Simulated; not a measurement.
# What PBEsol and HSE06 cost for Ga3Al5As5P3

The system is a periodic cell of composition Ga3Al5As5P3. A run at the HSE06 level (128 atoms, 1×1×1 k mesh) took 1.9 min, on one NVIDIA GB200 GPU and 8 threads of an Arm Neoverse V2.

Cell: 128 atoms, space group P1, edges of 15.810 Å, angles of 60°, 21.83 Å³ per atom. Single point with forces, populations and analysis of states, run with an electronic-structure code. Settings: plane waves to 420 eV with PAW; a 1×1×1 k mesh; no spin polarisation. HSE06 took 1.9 min on one NVIDIA GB200 GPU and 8 threads of an Arm Neoverse V2. Result: gap 2.01 eV, largest force 0.095 eV/Å.

Starting cell: 128 atoms, space group P1, edges of 15.796 Å, angles of 60°, 21.77 Å³ per atom. Relaxation of the atoms and part of the cell, computed with an electronic-structure code. Further output: populations. Settings: plane waves to 420 eV with PAW; a 1×1×1 shifted k mesh; no spin polarisation. PBEsol took 7.3 s on one NVIDIA GB200 GPU and 8 threads of an Arm Neoverse V2. Result: relaxed volume 21.83 Å³/atom, gap 1.66 eV.

The HSE06 run was launched with `dft run in.yaml --threads 8 --pin off --max-ram 118750MiB --runs-dir r --events-out ev --progress --plain --backend cuda --devices 0, --max-vram 170GiB`.

Times are wall-clock times, each measured once on a host shared with other jobs, which makes it rough. Other jobs may have used the GPU too. The program was a development build of December 2026, and later builds may differ in speed. Gaps are read on the k mesh, which can miss the band edges. Results belong to these settings; their convergence is not shown here.
